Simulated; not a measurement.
How long does CCSD(T) take for C2H9InSe?

C2H9InSe (SMILES [CH3][InH-]([CH3])[SeH2+]) has 13 atoms, and is taken here as neutral and with spin multiplicity 1. A run at the CCSD(T)/def2-TZVPP level (286 basis functions) needed 11 min, on 4 threads of an Arm Neoverse V1.

Neighbour distances include: In–Se 3.01 Å, In–C 2.17 Å, In–H 1.74 Å, Se–H 1.47 Å. Single points, computed with an electronic-structure code. Settings: core potential. Hardware for each run: 4 threads of an Arm Neoverse V1.

Method      Basis                       Energy (hartree)  Correlation energy (hartree)  HOMO–LUMO gap (eV)  Dipole (D)  Wall time  Notes
BLYP-D4     def2-TZVPP (286 functions)  −2673.27269       –                             4.02                –           4.2 s
revPBE-D4   def2-TZVPP (286 functions)  −2673.17395       –                             4.10                –           3.3 s
B97M-V      def2-TZVPP (286 functions)  −2672.89337       –                             4.52                –           16 s
r²SCAN-D4   def2-TZVPP (286 functions)  −2673.33304       –                             4.57                2.61        8.5 s      also forces
HSE06-D4    def2-TZVPP (286 functions)  −2672.93764       –                             5.39                –           6.5 s
PBE0-D4     def2-TZVPP (286 functions)  −2672.94252       –                             6.17                –           6.0 s
r²SCANh-D4  def2-TZVPP (286 functions)  −2673.31368       –                             5.33                –           9.0 s
PBE-QIDH    def2-TZVPP (286 functions)  −2672.40594       –                             –                   –           11 s       15 frozen orbitals
MP2         def2-QZVPP (555 functions)  −2671.56114       −1.47745                      –                   –           44 s       15 frozen orbitals
RPA@PBE     def2-TZVPP (286 functions)  −2671.50509       −1.53409                      –                   –           11 s       15 frozen orbitals
CCSD(T)     def2-TZVPP (286 functions)  −2671.06703       −1.03633                      –                   –           11 min     15 frozen orbitals

On like hardware and at like settings, PBE-QIDH/def2-TZVPP took about 2.6 times as long as BLYP-D4/def2-TZVPP, RPA@PBE/def2-TZVPP about 2.5 times and CCSD(T)/def2-TZVPP about 160 times. No ratio to BLYP-D4/def2-TZVPP is drawn for r²SCAN-D4/def2-TZVPP or MP2/def2-QZVPP, since the runs differ in settings.

The CCSD(T)/def2-TZVPP run was launched with:
    dft run in.yaml --threads 4 --pin off --events-out ev --progress --plain --max-ram 11315MiB

Times are wall-clock times, each measured once on a host shared with other jobs, which makes it rough. The program was a development build of December 2026, and later builds may differ in speed. Unless noted, its times include a search for a lower state from other starts. Results belong to these settings; their convergence is not shown here.
